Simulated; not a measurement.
# C6H12F4Si4 at 3 levels of theory: results, times and hardware

C6H12F4Si4 has 26 atoms, and is taken here as neutral and with spin multiplicity 3, which need not be its ground state. A run at the PBE0-D4/def2-SVP level (272 basis functions) took 1.7 min, on 4 threads of an Arm Neoverse V2.

Neighbour distances: Si–F 1.63 Å, Si–C 1.87 Å, C–H 1.10 Å. Single points, run with an electronic-structure code. Settings: def2-SVP (272 functions); unrestricted; no search from other starts. Each one ran with 4 threads of an Arm Neoverse V2.
- PBE-D4 (started from an earlier run): 52 s; energy −1791.29629 hartree
- r²SCAN-D4 (started from an earlier run): 1.9 min; energy −1792.15697 hartree
- PBE0-D4: 1.7 min; energy −1791.42913 hartree

No ratio to PBE-D4 is drawn for r²SCAN-D4 or PBE0-D4, because of different settings or a start from an earlier run.

The PBE0-D4 run was launched with `dft run in.yaml --threads 4 --pin off --events-out ev --progress --plain --max-ram 6963MiB`.

Each time is the wall time of a single run on a host shared with other jobs, which makes it rough. The program was a development build of December 2026, and later builds may differ in speed. Results belong to these settings; their convergence is not shown here.
